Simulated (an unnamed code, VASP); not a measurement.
# Ga5AlAs6 at 2 levels of theory: results, times and hardware

The system is a crystal of composition Ga5AlAs6. A relaxation of cell and atoms at the r²SCAN level (12 atoms, 12×12×2 k mesh) needed 6.0 min in the unnamed code, on 2 threads of an Arm Neoverse V2.

Starting cell: 12 atoms, space group P3m1, edges of 4.008, 4.008 and 19.637 Å, angles of 90°, 90° and 120°, 22.77 Å³ per atom. Relaxation of cell and atoms, computed with the unnamed code. Further output: populations. Settings: plane waves to 500 eV with PAW; a 12×12×2 k mesh; no spin polarisation. r²SCAN took 6.0 min on 2 threads of an Arm Neoverse V2. Result: relaxed volume 22.77 Å³/atom, gap 1.10 eV.

Starting cell: 12 atoms, space group P3m1, edges of 4.060, 4.060 and 19.890 Å, angles of 90°, 90° and 120°, 23.66 Å³ per atom. Relaxation of cell and atoms, computed with VASP 6.6.1. Settings: plane waves to 500 eV with PAW (Al, As, Ga_d); a 12×12×2 k mesh; no spin polarisation; PBE. Result: relaxed volume 23.74 Å³/atom, gap 0.32 eV.

The r²SCAN run was launched with `dft run input.yaml --threads 2 --pin off --max-ram 5120MiB --backend cpu --events-out ev --progress --plain --runs-dir out`.

Times are wall-clock times, each measured once on a host shared with other jobs, which makes it rough. The unnamed code was a development build of December 2026, and later builds may differ in speed. Gaps are read on the k mesh, which can miss the band edges. Results belong to these settings; their convergence is not shown here.
